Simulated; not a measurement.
C4H8GeO2: results and run times by method

C4H8GeO2 (SMILES CC(=[CH][GeH3])C(=O)O) has 15 atoms, and is taken here as neutral and with spin multiplicity 1. A run at the CCSD(T)/def2-SVP level (156 basis functions) needed 59 s, on 4 threads of an Arm Neoverse V1. Every run below took under a minute.

Neighbour distances include: Ge–C 1.95 Å, C–O 1.21 to 1.34 Å, C–C 1.35 to 1.50 Å, Ge–H 1.53 to 1.55 Å. Single points, run with an electronic-structure code. Each run used 4 threads of an Arm Neoverse V1.

Method   Basis                       Energy (hartree)  Correlation energy (hartree)  Wall time  Notes
MP2      def2-TZVPP (346 functions)  −2382.71992       −1.37763                      13 s       15 frozen orbitals
CCSD(T)  def2-SVP (156 functions)    −2381.94560       −1.22015                      59 s       15 frozen orbitals

No ratio is drawn from the two times, since the runs differ in settings.

Another geometry was used too. Neighbour distances include: Ge–C 1.95 Å, C–O 1.21 to 1.34 Å, C–C 1.34 to 1.50 Å, Ge–H 1.49 to 1.51 Å. Single point, computed with an electronic-structure code. Settings: def2-SVP (156 functions); no search from other starts. r²SCAN-D4 took 2.3 s on 4 threads of an Arm Neoverse V1. Result: energy −2384.02281 hartree.

The CCSD(T)/def2-SVP run was launched with:
    dft run input.yaml --threads 4 --pin off --max-ram 7830MiB --events-out events.jsonl --progress --plain --runs-dir runs

Times are wall-clock times, each measured once on a shared host, where other jobs can slow it. The program was a development build of December 2026, and later builds may differ in speed. Unless noted, its times include a search for a lower state from other starts. The results hold for the settings shown, and need not be converged.
